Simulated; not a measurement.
Timings for C3H2Ga: r²SCAN, CCSD(T) and more

C3H2Ga (SMILES [CH]1[C]2=[CH][Ga]12) has 6 atoms, and is taken here as neutral and with spin multiplicity 2. A run at the CCSD(T)/def2-SVP level (84 basis functions) took 25 s, on 2 threads of an Intel Xeon at 2.5 GHz (Skylake/Cascade Lake). Every run below took under a minute.

Neighbour distances: Ga–C 2.28 to 2.32 Å, C–C 1.31 Å, C–H 1.08 Å. Single points, computed with an electronic-structure code. Settings: unrestricted. Each run used 2 threads of an Intel Xeon at 2.5 GHz (Skylake/Cascade Lake).

Method   Basis                       Energy (hartree)  Correlation energy (hartree)  Wall time  Notes
MP2      def2-TZVPP (169 functions)  −2038.58059       −0.63862                      19 s       12 frozen orbitals
CCSD(T)  def2-SVP (84 functions)     −2038.16577       −0.60400                      25 s       12 frozen orbitals

No cost ratio is given, since the runs differ in settings. ⟨S²⟩ of the unrestricted determinant reaches 0.98, against 0.75 for a pure spin state.

Another geometry was used too. Neighbour distances: Ga–C 2.29 to 2.36 Å, C–C 1.30 Å, C–H 1.07 Å. Single point, run with an electronic-structure code. Settings: def2-SVP (84 functions); unrestricted; no search from other starts. r²SCAN-D4 took 4.2 s on 2 threads of an Intel Xeon at 2.5 GHz (Skylake/Cascade Lake). Result: energy −2039.84072 hartree.

The CCSD(T)/def2-SVP run was launched with:
    dft run input.yaml --threads 2 --pin off --max-ram 4350MiB --events-out events.jsonl --progress --plain --runs-dir runs

Times are wall-clock times, each measured once on a host shared with other jobs, which makes it rough. The program was a development build of December 2026, and later builds may differ in speed. Unless noted, its times include a search for a lower state from other starts. The results hold for the settings shown, and need not be converged.
